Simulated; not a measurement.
# Al2Si4P2H12Cl4 at 5 levels of theory: results, times and hardware

Al2Si4P2H12Cl4 has 24 atoms, and is taken here as neutral and with spin multiplicity 1. A run at the MP2/def2-SVP level (276 basis functions) needed 15 s, on 4 threads of an Arm Neoverse V2, building on an earlier run. Every run below took under a minute.

Neighbour distances: Al–Cl 2.13 to 2.14 Å, Si–P 2.26 Å, Al–P 2.41 Å, Si–H 1.50 Å. Single points, run with an electronic-structure code. Settings: no search from other starts. Each run used 4 threads of an Arm Neoverse V2.
- PBE-D4 (def2-SVP, 276 functions; started from an earlier run): 8.0 s; energy −4170.73511 hartree, HOMO–LUMO gap 4.46 eV
- r²SCAN-D4 (def2-TZVP, 516 functions; started from an earlier run; also forces): 39 s; energy −4173.79383 hartree, HOMO–LUMO gap 4.76 eV, dipole 0.38 D
- HF (STO-3G, 120 functions): 1.4 s; energy −4120.17627 hartree, HOMO–LUMO gap 14.81 eV
- PBE0-D4 (def2-SVP, 276 functions; started from an earlier run): 14 s; energy −4171.13630 hartree, HOMO–LUMO gap 6.35 eV
- MP2 (def2-SVP, 276 functions; 60 frozen orbitals; started from an earlier run): 15 s; energy −4166.45804 hartree, correlation energy −1.29267 hartree

No ratio to PBE-D4/def2-SVP is drawn for r²SCAN-D4/def2-TZVP, PBE0-D4/def2-SVP or MP2/def2-SVP, because of different settings or a start from an earlier run.

The MP2/def2-SVP run was launched with `dft run in.yaml --threads 4 --pin off --events-out ev --progress --plain --max-ram 6963MiB`.

Times are wall-clock times, each measured once on a shared host, where other jobs can slow it. The times of the program are those of a development build of December 2026. The results hold for the settings shown, and need not be converged.
